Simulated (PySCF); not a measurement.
# The cost of calculations on C4H10S2Si

C4H10S2Si (SMILES [SiH3]CC1CSCS1) has 17 atoms, and is taken here as neutral and with spin multiplicity 1. An NMR calculation at the B3LYP/pcSseg-1 level (190 basis functions) needed 21 s in PySCF, on 1 thread of an Arm Neoverse V2.

Neighbour distances include: C–S 1.80 to 1.83 Å, Si–C 1.91 Å, C–C 1.52 Å, Si–H 1.46 Å. NMR calculations, run with PySCF 2.14.0 (with in-house routines). Settings: pcSseg-1 (190 functions); density fitting; continuum solvent, water. Each one ran with 1 thread of an Arm Neoverse V2.

| Method | Mean C shielding (ppm) | Mean H shielding (ppm) | HOMO–LUMO gap (eV) | Wall time |
| --- | --- | --- | --- | --- |
| B3LYP | 137.8 | 28.60 | 6.04 | 21 s |
| HSE06 | 143.8 | 28.46 | 5.69 | 29 s |

Each time is the wall time of a single run on a shared host, where other jobs can slow it. The results hold for the settings shown, and need not be converged.
